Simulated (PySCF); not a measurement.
# How long does PBE0 take for C4H12BN?

C4H12BN (SMILES [BH3-][NH+](C)C1CC1) has 18 atoms, and is taken here as neutral and with spin multiplicity 1. A TDDFT calculation at the PBE0/def2-SVPD level (216 basis functions) took 50 s in PySCF, on 1 thread of an Arm Neoverse N1.

Neighbour distances include: C–N 1.44 to 1.46 Å, B–N 1.65 Å, C–C 1.49 to 1.50 Å, N–H 1.02 Å. TDDFT calculations with polarisability, computed with PySCF 2.14.0 (with in-house routines). Settings: density fitting.
- revPBE (MINI, 42 functions; 3 singlets; Tamm–Dancoff): 5.4 s on 1 thread of an Arm Neoverse V1; lowest singlet excitation 8.48 eV, HOMO–LUMO gap 8.46 eV
- PBE0 (def2-SVPD, 216 functions; 6 singlets and 2 triplets): 50 s on 1 thread of an Arm Neoverse N1; lowest singlet excitation 6.87 eV, HOMO–LUMO gap 7.93 eV

No ratio is drawn from the two times, since the runs differ in hardware and settings.

Times are wall-clock times, each measured once on a shared host, where other jobs can slow it. The results hold for the settings shown, and need not be converged.
